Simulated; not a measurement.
# Timings for LiSiNH: HF and r²SCAN

LiSiNH (SMILES [Li][Si]=N) has 4 atoms, and is taken here as neutral and with spin multiplicity 2. A run at the r²SCAN-D4/def2-SVP level (46 basis functions) needed 3.3 s, on 1 thread of an Intel Xeon at 2.5 GHz (Skylake/Cascade Lake). Every run below took under ten seconds.

Neighbour distances: Si–N 1.62 Å, Li–Si 2.47 Å, N–H 1.01 Å. Single points, run with an electronic-structure code. Settings: unrestricted. Each one ran with 1 thread of an Intel Xeon at 2.5 GHz (Skylake/Cascade Lake).

| Method | Basis | Energy (hartree) | Wall time | Notes |
| --- | --- | --- | --- | --- |
| r²SCAN-D4 | def2-SVP (46 functions) | −352.10043 | 3.3 s | no search from other starts |
| HF | STO-3G (20 functions) | −347.19309 | 1.4 s |  |

No cost ratio is given, since the runs differ in settings. ⟨S²⟩ of the unrestricted determinant reaches 1.37, against 0.75 for a pure spin state.

The r²SCAN-D4/def2-SVP run was launched with `dft run input.yaml --threads 1 --pin off --max-ram 2610MiB --events-out events.jsonl --progress --plain --runs-dir runs`.

Times are wall-clock times, each measured once on a host shared with other jobs, which makes it rough. The program was a development build of December 2026, and later builds may differ in speed. Unless noted, its times include a search for a lower state from other starts. The results hold for the settings shown, and need not be converged.
